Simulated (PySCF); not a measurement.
How long does PBE0 take for C5H5ClSe?

C5H5ClSe (SMILES C#CC[Se]C(=C)Cl) has 12 atoms, and is taken here as neutral and with spin multiplicity 1. An NMR calculation at the PBE0/pcSseg-1 level (175 basis functions) finished in 28 s in PySCF, on 1 thread of an Arm Neoverse V2.

Neighbour distances: C–Se 1.92 to 1.99 Å, C–Cl 1.72 Å, C–C 1.20 to 1.43 Å, C–H 1.05 to 1.09 Å. NMR calculations, run with PySCF 2.14.0 (with in-house routines). Settings: density fitting. Each one ran with 1 thread of an Arm Neoverse V2.

Method  Basis                     Mean C shielding (ppm)  Mean H shielding (ppm)  HOMO–LUMO gap (eV)  Wall time  Notes
LDA     def2-SVP (145 functions)  104.0                   27.50                   3.62                16 s
PBE0    6-31G* (130 functions)    111.2                   28.23                   5.79                16 s       continuum solvent, tetrahydrofuran; also field gradients
PBE0    pcSseg-1 (175 functions)  93.1                    27.59                   5.67                28 s       also field gradients and fields on a grid

No ratio to LDA/def2-SVP is drawn for PBE0/6-31G* or PBE0/pcSseg-1, since the runs differ in settings.

Each time is the wall time of a single run on a shared host, where other jobs can slow it. Results belong to these settings; their convergence is not shown here.
